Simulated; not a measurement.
# What PBE and CCSD(T) cost for C2H5LiMg

C2H5LiMg has 9 atoms, and is taken here as neutral and with spin multiplicity 1. A run at the CCSD(T)/def2-TZVPP level (183 basis functions) took 64 s, on 2 threads of an Arm Neoverse V1.

Neighbour distances include: Mg–C 2.22 Å, Li–Mg 2.58 Å, C–C 1.34 Å, Li–C 2.11 to 2.23 Å. Single points, run with an electronic-structure code. Settings: def2-TZVPP (183 functions). Each one ran with 2 threads of an Arm Neoverse V1.
- PBE-D4: 2.2 s; energy −286.54858 hartree
- r²SCAN-D4: 4.1 s; energy −286.72749 hartree
- B3LYP-D4: 2.8 s; energy −286.86014 hartree
- PBE0-D4: 2.8 s; energy −286.58470 hartree, HOMO–LUMO gap 5.52 eV
- ωB97M-V: 9.5 s; energy −286.74208 hartree
- CCSD(T) (3 frozen orbitals): 64 s; energy −286.35916 hartree, correlation energy −0.66064 hartree

With matching settings and hardware, r²SCAN-D4 took about 1.9 times as long as PBE-D4, ωB97M-V about 4.3 times and CCSD(T) about 29 times.

The CCSD(T) run was launched with `dft run in.yaml --threads 2 --pin off --events-out ev --progress --plain --max-ram 4352MiB`.

Each time is the wall time of a single run on a host shared with other jobs, which makes it rough. The program was a development build of December 2026, and later builds may differ in speed. Unless noted, its times include a search for a lower state from other starts. Results belong to these settings; their convergence is not shown here.
